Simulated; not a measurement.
# B4P5H16: results and run times by method

B4P5H16 has 25 atoms, and is taken here with a charge of +2 and with spin multiplicity 2. A run at the PBE0-D4/def2-TZVP level (405 basis functions) needed 96 s, on 4 threads of an Intel Xeon Platinum 8259CL (Cascade Lake).

Neighbour distances: B–P 1.94 to 1.96 Å, P–H 1.41 to 1.42 Å, B–H 1.21 Å. Single points, computed with an electronic-structure code. Settings: def2-TZVP (405 functions); unrestricted; no search from other starts. Each one ran with 4 threads of an Intel Xeon Platinum 8259CL (Cascade Lake).
- PBE-D4 (started from an earlier run): 47 s; energy −1814.31979 hartree
- PBE0-D4: 96 s; energy −1814.49769 hartree

No cost ratio is given, since the runs differ in settings.

The PBE0-D4 run was launched with `dft run in.yaml --threads 4 --pin off --events-out ev --progress --plain --max-ram 6963MiB`.

Times are wall-clock times, each measured once on a host shared with other jobs, which makes it rough. The times of the program are those of a development build of December 2026. The results hold for the settings shown, and need not be converged.
